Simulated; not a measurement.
# What r²SCAN and CCSD(T) cost for C5H4N4

C5H4N4 (SMILES N#CC(=N)c1cn[nH]c1) has 13 atoms, and is taken here as neutral and with spin multiplicity 1. A run at the CCSD(T)/def2-SVP level (146 basis functions) took 39 s, on 4 threads of an Arm Neoverse V2. Every run below took under a minute.

Neighbour distances include: N–N 1.34 Å, C–N 1.16 to 1.35 Å, C–C 1.39 to 1.47 Å, N–H 1.01 to 1.03 Å. Single points, run with an electronic-structure code. Each run used 4 threads of an Arm Neoverse V2.
- MP2 (def2-TZVPP, 335 functions; 9 frozen orbitals): 9.6 s; energy −411.11791 hartree, correlation energy −1.55989 hartree
- CCSD(T) (def2-SVP, 146 functions; 9 frozen orbitals): 39 s; energy −410.45976 hartree, correlation energy −1.36905 hartree

No ratio is drawn from the two times, since the runs differ in settings.

Another geometry was used too. Neighbour distances include: N–N 1.33 Å, C–N 1.14 to 1.34 Å, C–C 1.39 to 1.46 Å, N–H 1.01 to 1.02 Å. Single point, run with an electronic-structure code. Settings: def2-SVP (146 functions); no search from other starts. r²SCAN-D4 took 2.1 s on 4 threads of an Arm Neoverse V2. Result: energy −411.35253 hartree.

The CCSD(T)/def2-SVP run was launched with `dft run input.yaml --threads 4 --pin off --max-ram 7830MiB --events-out events.jsonl --progress --plain --runs-dir runs`.

Times are wall-clock times, each measured once on a shared host, where other jobs can slow it. The program was a development build of December 2026, and later builds may differ in speed. Unless noted, its times include a search for a lower state from other starts. The results hold for the settings shown, and need not be converged.
